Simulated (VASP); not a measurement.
# What PBE and r²SCAN cost for Pt3AlC

The system is a crystal of composition Pt3AlC. A relaxation of cell and atoms at the r²SCAN level (5 atoms, 5×5×5 k mesh) finished in 3.3 min in VASP, with 1 MPI rank on an Intel Xeon.

Starting cell: 5 atoms, space group Pm-3m, edges of 4.200 Å, angles of 90°, 14.82 Å³ per atom. Relaxation of cell and atoms, run with VASP 6.6.1. Settings: plane waves to 600 eV with PAW (Al, C, Pt); a 5×5×5 k mesh; no spin polarisation. r²SCAN took 3.3 min with 1 MPI rank on an Intel Xeon. Result: relaxed volume 14.37 Å³/atom, no gap.

The time of r²SCAN includes a first step with PBE, which took 18 s.

Another cell: 5 atoms, space group Pm-3m, edges of 4.185 Å, angles of 90°, 14.66 Å³ per atom. Single point with fields on a grid, run with VASP 6.6.1. Settings: plane waves to 600 eV with PAW (Al, C, Pt); a 6×6×6 k mesh; no spin polarisation. PBE took 35 s with 1 MPI rank on an AMD EPYC (Zen 5). Result: no gap, pressure −1.2 GPa.

Each step of the r²SCAN run was launched with `mpirun -np 1 vasp_std > vasp.out`.

Times are wall-clock times, each measured once on a host shared with other jobs, which makes it rough. The results hold for the settings shown, and need not be converged.
